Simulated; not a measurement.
# What PBE and RPA@PBE cost for CoHO

CoHO has 3 atoms, and is taken here as neutral and with spin multiplicity 5, which need not be its ground state. A run at the RPA@PBE/def2-TZVPP level (109 basis functions) finished in 11 s, on one NVIDIA H100 GPU and 2 threads of an AMD EPYC 7R13 (Zen 3). Every run below took under a minute.

Neighbour distances: Co–O 1.57 Å, Co–H 1.49 Å. Single points, computed with an electronic-structure code.

| Method | Basis | Energy (hartree) | Correlation energy (hartree) | Wall time | Hardware | Notes |
| --- | --- | --- | --- | --- | --- | --- |
| PBE | def2-TZVPP (109 functions) | −1458.25310 | – | 9.0 s | 1 × NVIDIA H100 + 2 threads, AMD EPYC 7R13 (Zen 3) | unrestricted |
| revPBE | def2-TZVPP (109 functions) | −1458.44880 | – | 2.1 s | 1 × NVIDIA H100 + 2 threads, AMD EPYC 7R13 (Zen 3) | unrestricted |
| r²SCAN | def2-TZVPP (109 functions) | −1458.50920 | – | 4.7 s | 1 × NVIDIA H100 + 2 threads, AMD EPYC 7R13 (Zen 3) | unrestricted |
| HF | def2-TZVPP (109 functions) | −1456.75502 | – | 20 s | 1 thread, AMD EPYC 7R13 (Zen 3) | unrestricted |
| B3LYP | def2-TZVPP (109 functions) | −1458.58402 | – | 7.0 s | 1 × NVIDIA H100 + 2 threads, AMD EPYC 7R13 (Zen 3) | unrestricted |
| PBE0 | def2-TZVPP (109 functions) | −1458.22374 | – | 9.5 s | 1 × NVIDIA H100 + 2 threads, AMD EPYC 7R13 (Zen 3) | unrestricted |
| ωB97M-V | def2-TZVPP (109 functions) | −1458.42533 | – | 13 s | 1 × NVIDIA H100 + 2 threads, AMD EPYC 7R13 (Zen 3) | unrestricted |
| B2PLYP | def2-TZVPP (109 functions) | −1458.19595 | – | 6.0 s | 1 × NVIDIA H100 + 2 threads, AMD EPYC 7R13 (Zen 3) | 10 frozen orbitals; unrestricted |
| MP2 | def2-SVP (50 functions) | −1465.42255 | −0.34404 | 15 s | 1 thread, Arm Neoverse V1 | 10 frozen orbitals; restricted open-shell; scalar-relativistic |
| RPA@PBE | def2-TZVPP (109 functions) | −1457.55530 | −0.96013 | 11 s | 1 × NVIDIA H100 + 2 threads, AMD EPYC 7R13 (Zen 3) | 10 frozen orbitals; unrestricted |

No ratio to PBE/def2-TZVPP is drawn for the higher levels, because of different hardware or settings or searches for a lower state.

The RPA@PBE/def2-TZVPP run was launched with `dft run in.yaml --threads 2 --pin off --events-out ev --progress --plain --max-ram 23808MiB --backend cuda --devices 0, --max-vram 18GiB`.

Each time is the wall time of a single run on a host shared with other jobs, which makes it rough. Other jobs may have used the GPU too. The times of the program are those of a development build of December 2026. Unless noted, its times include a search for a lower state from other starts. The results hold for the settings shown, and need not be converged.
